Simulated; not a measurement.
CH6B2S at 11 levels of theory: results, times and hardware

CH6B2S has 10 atoms, and is taken here as neutral and with spin multiplicity 1. A run at the CCSD(T)/def2-TZVPP level (219 basis functions) finished in 2.3 min, on 2 threads of an Arm Neoverse N1.

Neighbour distances include: C–S 1.83 Å, B–S 2.07 Å, B–C 1.57 Å, B–B 1.67 Å. Single points, run with an electronic-structure code. Hardware for each run: 2 threads of an Arm Neoverse N1.

Method     Basis                       Energy (hartree)  Correlation energy (hartree)  HOMO–LUMO gap (eV)  Dipole (D)  Wall time  Notes
BLYP-D4    def2-TZVPP (219 functions)  −489.55214        –                             4.07                –           5.5 s
revPBE-D4  def2-TZVPP (219 functions)  −489.52313        –                             4.08                –           4.9 s
B97M-V     def2-TZVPP (219 functions)  −489.52236        –                             4.58                –           23 s
r²SCAN-D4  def2-TZVPP (219 functions)  −489.50969        –                             4.61                2.27        12 s       also forces
HSE06-D4   def2-TZVPP (219 functions)  −489.32593        –                             5.48                –           7.0 s
LC-ωPBE    def2-TZVPP (219 functions)  −489.41563        –                             11.27               –           6.0 s
PBE0-D4    def2-TZVPP (219 functions)  −489.34051        –                             6.27                –           7.0 s
PBE-QIDH   def2-TZVPP (219 functions)  −489.23381        –                             –                   –           12 s       8 frozen orbitals
MP2        def2-QZVPP (421 functions)  −488.86881        −0.60461                      –                   –           41 s       8 frozen orbitals
RPA@PBE    def2-TZVPP (219 functions)  −489.21151        −1.00593                      –                   –           10 s       8 frozen orbitals
CCSD(T)    def2-TZVPP (219 functions)  −488.89271        −0.64404                      –                   –           2.3 min    8 frozen orbitals

At the same numerical settings on the same kind of machine, PBE-QIDH/def2-TZVPP took about 2.1 times as long as BLYP-D4/def2-TZVPP, RPA@PBE/def2-TZVPP about 1.8 times and CCSD(T)/def2-TZVPP about 25 times. No ratio to BLYP-D4/def2-TZVPP is drawn for r²SCAN-D4/def2-TZVPP or MP2/def2-QZVPP, since the runs differ in settings.

The CCSD(T)/def2-TZVPP run was launched with:
    dft run in.yaml --threads 2 --pin off --events-out ev --progress --plain --max-ram 4352MiB

Times are wall-clock times, each measured once on a shared host, where other jobs can slow it. The program was a development build of December 2026, and later builds may differ in speed. Unless noted, its times include a search for a lower state from other starts. The results hold for the settings shown, and need not be converged.
